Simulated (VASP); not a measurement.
# Timings for Si31C: PBEsol and HSE06

The system is a periodic cell of composition Si31C. A run at the HSE06 level (64 atoms, 1×1×1 k mesh) finished in 4.9 min in VASP, on one NVIDIA H100 GPU and 4 MPI ranks on an AMD EPYC 7R13 (Zen 3). Every run below took under ten minutes.

Cell: 64 atoms, space group P-4m2, edges of 10.747 Å, angles of 90°, 19.40 Å³ per atom. Single points with forces and stress, computed with VASP 6.6.1. Settings: plane waves to 520 eV with PAW (C, Si); no spin polarisation.

| Method | k mesh | Gap (eV) | Pressure (GPa) | Largest force (eV/Å) | Wall time | Hardware | Notes |
| --- | --- | --- | --- | --- | --- | --- | --- |
| PBEsol | 1×1×1 shifted | 1.23 | 0.1 | 0.011 | 4.4 min | 1 MPI rank, Intel Xeon Platinum 8488C (Sapphire Rapids) | also fields on a grid |
| HSE06 | 1×1×1 | 0.90 | 0.3 | 0.125 | 4.9 min | 1 × NVIDIA H100 + 4 MPI ranks, AMD EPYC 7R13 (Zen 3) | PRECFOCK = Fast |

No ratio is drawn from the two times, since the runs differ in hardware and settings. The time of HSE06 includes a first step with PBE, which took 86 s. A busy host probably lengthened the run of HSE06.

Each step of the HSE06 run was launched with `mpirun -np 4 vasp_gam > vasp.out`.

Times are wall-clock times, each measured once on a shared host, where other jobs can slow it. Other jobs may have used the GPU too. Gaps are read on the k mesh, which can miss the band edges. Results belong to these settings; their convergence is not shown here.
